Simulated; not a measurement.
# What PBE and HSE06 cost for ZnSi15C16H

The system is a supercell of composition ZnSi15C16H with a charge of +1 per cell. A run at the HSE06 level (33 atoms, 1×1×1 shifted k mesh) took 15 s, on 8 threads of an Arm Neoverse V1, building on an earlier run. Every run below took under a minute.

Cell: 33 atoms, edges of 6.188, 6.188 and 10.129 Å, angles of 90°, 90° and 120°, 10.18 Å³ per atom. Single points with forces, run with an electronic-structure code. Settings: a 1×1×1 shifted k mesh; no spin polarisation. Each one ran with 8 threads of an Arm Neoverse V1.
- PBE (plane waves to 550 eV with PAW (an earlier set)): 2.8 s; gap 0.47 eV, largest force 0.012 eV/Å
- r²SCAN (plane waves to 500 eV with PAW (an earlier set)): 3.5 s; gap 0.53 eV, largest force 0.353 eV/Å
- HSE06 (plane waves to 420 eV with PAW (an earlier set); started from an earlier run; also populations and analysis of states): 15 s; largest force 0.317 eV/Å

No ratio to PBE is drawn for r²SCAN or HSE06, since the runs differ in settings. At one k point in this cell, the results of HSE06 may be off.

The HSE06 run was launched with `dft run input.yaml --threads 8 --pin off --max-ram 19783MiB --backend cpu --events-out ev --progress --plain --runs-dir out`.

Each time is the wall time of a single run on a shared host, where other jobs can slow it. The times of the program are those of a development build of December 2026. Gaps lie between the cell's highest filled and lowest empty level on the k mesh. The 1×1×1 mesh is coarse, and a denser one would cost more. The results hold for the settings shown, and need not be converged.
